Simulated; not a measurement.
# CH2AgBrGe: results and run times by method

CH2AgBrGe has 6 atoms, and is taken here as neutral and with spin multiplicity 1. A run at the CCSD(T)/def2-SVP level (119 basis functions) finished in 35 s, on 2 threads of an Arm Neoverse V1.

Neighbour distances include: Ag–Br 2.42 Å, Ag–Ge 2.61 Å, Ag–C 2.21 Å, Ge–C 1.85 Å. Single points, computed with an electronic-structure code. Settings: core potential. Each one ran with 2 threads of an Arm Neoverse V1.
- PBE0 (def2-TZVPD, 206 functions; also forces): 11 s; energy −4836.88669 hartree, HOMO–LUMO gap 3.01 eV, dipole 7.69 D
- MP2 (def2-TZVPP, 211 functions; 19 frozen orbitals): 8.7 s; energy −4834.33172 hartree, correlation energy −1.37705 hartree
- CCSD(T) (def2-SVP, 119 functions; 19 frozen orbitals): 35 s; energy −4833.26360 hartree, correlation energy −0.96751 hartree

No ratio to PBE0/def2-TZVPD is drawn for MP2/def2-TZVPP or CCSD(T)/def2-SVP, since the runs differ in settings.

Another geometry was used too. Neighbour distances include: Ag–Br 2.37 Å, Ag–Ge 2.73 Å, Ag–C 2.25 Å, Ge–C 1.85 Å. Single point, computed with an electronic-structure code. Settings: def2-SVP (119 functions); no search from other starts; core potential. r²SCAN-D4 took 2.7 s on 2 threads of an Arm Neoverse V1. Result: energy −4836.86128 hartree.

The CCSD(T)/def2-SVP run was launched with `dft run input.yaml --threads 2 --pin off --max-ram 4350MiB --events-out events.jsonl --progress --plain --runs-dir runs`.

Times are wall-clock times, each measured once on a shared host, where other jobs can slow it. The program was a development build of December 2026, and later builds may differ in speed. Unless noted, its times include a search for a lower state from other starts. Results belong to these settings; their convergence is not shown here.
